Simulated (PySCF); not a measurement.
Timings for C4H6F4O3: PBE and PBE0

C4H6F4O3 (SMILES COC(OCF)OC(F)(F)F) has 17 atoms, and is taken here as neutral and with spin multiplicity 1. An NMR calculation at the PBE0/pcSseg-1 level (217 basis functions) finished in 55 s in PySCF, on 1 thread of an AMD EPYC. Every run below took under five minutes.

Neighbour distances: C–F 1.32 to 1.37 Å, C–O 1.34 to 1.41 Å, C–H 1.10 to 1.11 Å. NMR calculations, run with PySCF 2.14.0 (with in-house routines). Settings: density fitting.

Method  Basis                     Mean C shielding (ppm)  Mean H shielding (ppm)  HOMO–LUMO gap (eV)  Wall time  Hardware                                                Notes
PBE     pcSseg-2 (480 functions)  75.0                    26.55                   7.02                96 s       2 threads, Intel Xeon Platinum 8488C (Sapphire Rapids)
PBE0    pcSseg-1 (217 functions)  86.7                    26.60                   10.38               55 s       1 thread, AMD EPYC                                      continuum solvent, methanol

No cost ratio is given, since the runs differ in hardware and settings.

Times are wall-clock times, each measured once on a shared host, where other jobs can slow it. The results hold for the settings shown, and need not be converged.
